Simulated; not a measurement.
# Timings for CsPF6: PBEsol and r²SCAN

The system is a crystal of composition CsPF6. A relaxation of cell and atoms at the r²SCAN+rVV10 level (8 atoms, 4×4×4 k mesh) took 99 s, on 4 threads of an Intel Xeon at 2.5 GHz (Skylake/Cascade Lake). Every run below took under five minutes.

Starting cell: 8 atoms, space group R-3m, edges of 5.163 Å, angles of 96.9°, 16.79 Å³ per atom. Relaxation of cell and atoms, computed with an electronic-structure code. Settings: plane waves to 500 eV with PAW; a 4×4×4 k mesh; no spin polarisation. r²SCAN+rVV10 took 99 s on 4 threads of an Intel Xeon at 2.5 GHz (Skylake/Cascade Lake). Result: relaxed volume 15.80 Å³/atom, gap 8.46 eV.

Starting cell: 8 atoms, space group P1, edges of 5.185, 5.212 and 5.200 Å, angles of 97.5°, 96.1° and 94.9°, 17.23 Å³ per atom. Relaxation of cell and atoms, computed with an electronic-structure code. Settings: plane waves to 420 eV with PAW; a 4×4×4 k mesh; no spin polarisation. PBEsol took 1.8 min on 4 threads of an Intel Xeon at 2.5 GHz (Skylake/Cascade Lake). Result: relaxed volume 16.81 Å³/atom, gap 7.29 eV.

The r²SCAN+rVV10 run was launched with `dft run input.yaml --threads 4 --pin off --max-ram 4608MiB --backend cpu --events-out ev --progress --plain --runs-dir out`.

Times are wall-clock times, each measured once on a shared host, where other jobs can slow it. The times of the program are those of a development build of December 2026. Gaps are read on the k mesh, which can miss the band edges. Results belong to these settings; their convergence is not shown here.
